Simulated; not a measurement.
# Timings for CdSn2: PBEsol and r²SCAN

The system is a crystal of composition CdSn2. A relaxation of cell and atoms at the r²SCAN level (6 atoms, 7×7×7 k mesh) took 2.4 min, on 2 threads of an Intel Xeon 6975P-C (Granite Rapids), building on an earlier run. Every run below took under five minutes.

Starting cell: 6 atoms, space group I4/mcm, edges of 5.653, 5.664 and 5.664 Å, angles of 104.4°, 119.9° and 60.1°, 22.70 Å³ per atom. Relaxation of cell and atoms, computed with an electronic-structure code. Further output: DOS, Bader charges, populations and fields on a grid. Settings: plane waves to 500 eV with PAW; a 7×7×7 k mesh; no spin polarisation; started from an earlier run. r²SCAN took 2.4 min on 2 threads of an Intel Xeon 6975P-C (Granite Rapids). Result: relaxed volume 26.26 Å³/atom, no gap.

Starting cell: 6 atoms, space group I4/mcm, edges of 5.876 Å, angles of 104.3°, 104.3° and 120.4°, 25.30 Å³ per atom. Relaxation of cell and atoms, computed with an electronic-structure code. Settings: plane waves to 420 eV with PAW; an 8×8×8 k mesh; no spin polarisation. PBEsol took 88 s on 1 thread of an Intel Xeon 6975P-C (Granite Rapids). Result: relaxed volume 25.44 Å³/atom, no gap.

The r²SCAN run was launched with `dft run input.yaml --threads 2 --pin off --max-ram 2560MiB --backend cpu --events-out ev --progress --plain --runs-dir out`.

Each time is the wall time of a single run on a shared host, where other jobs can slow it. The program was a development build of December 2026, and later builds may differ in speed. The results hold for the settings shown, and need not be converged.
